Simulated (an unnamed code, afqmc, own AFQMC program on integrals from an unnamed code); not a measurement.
SnHO2 at 7 levels of theory: results, times and hardware

SnHO2 has 4 atoms, and is taken here as neutral and with spin multiplicity 4, which need not be its ground state.

Neighbour distances: Sn–O 1.87 Å, Sn–H 1.70 Å. Single points, run with the unnamed code. Settings: def2-TZVP (118 functions); unrestricted; core potential. Each one ran with 1 thread of an AMD EPYC 7R13 (Zen 3).

Method   Energy (hartree)  Wall time  Notes
PBE      −365.01586        29 s
r²SCAN   −365.18697        95 s
B3LYP    −365.24395        17 s
PBE0     −365.01809        19 s
ωB97M-V  −365.07789        77 s
B2PLYP   −364.79290        31 s       11 frozen orbitals

No ratio to PBE is drawn for the higher levels, because of searches for a lower state.

The geometry is the same as above. Single point, run with afqmc (an in-house AFQMC program). Settings: def2-TZVP (118 functions); unrestricted; 17 correlated electrons; integrals made beforehand; AFQMC/CISD (phaseless, with the CISD trial state; statistical error 0.36 millihartree). Result: energy −364.05362 hartree.

The AFQMC/CISD run was launched with:
    afqmc ham --method phaseless --trial cisd --walkers 1200 --populations 20 --least-time 60 --time-step 0.005 --steps-per-block 50 --equilibration-blocks 28 --max-blocks 4000 --target-error 0.00024 --factor-cut 1e-05 --start spin_pure --seed 2353 --release-times 0.24,0.51,0.99,1.5 --release-step 0.03 --release-every 4 --taylor-order 6

Times are wall-clock times, each measured once on a host shared with other jobs, which makes it rough. The times of the unnamed code are those of a development build of December 2026. Unless noted, its times include a search for a lower state from other starts. Results belong to these settings; their convergence is not shown here.
